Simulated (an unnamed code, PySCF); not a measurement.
# Timings for CH10NPSi3: PBE, PBE0 and more

CH10NPSi3 (SMILES [SiH3]C=PN([SiH3])[SiH3]) has 16 atoms, and is taken here as neutral and with spin multiplicity 1. An NMR calculation at the PBE0/pcSseg-1 level (180 basis functions) needed 24 s in PySCF, on 1 thread of an Arm Neoverse V2.

Neighbour distances include: P–N 1.72 Å, C–P 1.66 Å, Si–N 1.77 Å, Si–C 1.86 Å. NMR calculations, computed with PySCF 2.14.0 (with in-house routines). Settings: pcSseg-1 (180 functions); density fitting. Hardware for each run: 1 thread of an Arm Neoverse V2.

| Method | Mean C shielding (ppm) | Mean H shielding (ppm) | HOMO–LUMO gap (eV) | Wall time | Notes |
| --- | --- | --- | --- | --- | --- |
| PBE | 39.5 | 26.16 | 3.57 | 28 s |  |
| PBE0 | 40.7 | 26.33 | 5.41 | 24 s | continuum solvent, benzene |

No cost ratio is given, since the runs differ in settings.

Another geometry was used too. Neighbour distances include: P–N 1.74 Å, C–P 1.67 Å, Si–N 1.74 Å, Si–C 1.88 Å. Single point, computed with the unnamed code. Settings: def2-SVP (150 functions); no search from other starts. r²SCAN-D4 result: energy −1308.08117 hartree.

The r²SCAN-D4/def2-SVP run was launched with `dft run input.yaml --threads 4 --pin off --max-ram 7830MiB --events-out events.jsonl --progress --plain --runs-dir runs`.

Times are wall-clock times, each measured once on a host shared with other jobs, which makes it rough. The results hold for the settings shown, and need not be converged.
